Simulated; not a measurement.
# What PBEsol and r²SCAN cost for GeF2

The system is a crystal of composition GeF2. A relaxation of cell and atoms at the r²SCAN+rVV10 level (6 atoms, 12×12×4 k mesh) took 5.6 min, on 2 threads of an Intel Xeon at 2.5 GHz (Skylake/Cascade Lake). Every run below took under ten minutes.

Starting cell: 6 atoms, space group P6_3mc, edges of 3.848, 3.848 and 7.213 Å, angles of 90°, 90° and 120°, 15.42 Å³ per atom. Relaxation of cell and atoms, computed with an electronic-structure code. Further output: fields on a grid. Settings: plane waves to 500 eV with PAW; a 12×12×4 k mesh; no spin polarisation. r²SCAN+rVV10 took 5.6 min on 2 threads of an Intel Xeon at 2.5 GHz (Skylake/Cascade Lake). Result: relaxed volume 15.25 Å³/atom, gap 4.40 eV.

Starting cell: 6 atoms, space group P6_3mc, edges of 3.194, 3.194 and 10.720 Å, angles of 90°, 90° and 120°, 15.78 Å³ per atom. Relaxation of cell and atoms, run with an electronic-structure code. Settings: plane waves to 420 eV with PAW; a 9×9×2 k mesh; no spin polarisation. PBEsol took 5.1 min on 2 threads of an Intel Xeon at 2.5 GHz (Skylake/Cascade Lake). Result: relaxed volume 15.42 Å³/atom, gap 3.97 eV.

The r²SCAN+rVV10 run was launched with `dft run input.yaml --threads 2 --pin off --max-ram 2211MiB --backend cpu --events-out ev --progress --plain --runs-dir out`.

Each time is the wall time of a single run on a host shared with other jobs, which makes it rough. The program was a development build of December 2026, and later builds may differ in speed. Gaps are read on the k mesh, which can miss the band edges. Results belong to these settings; their convergence is not shown here.
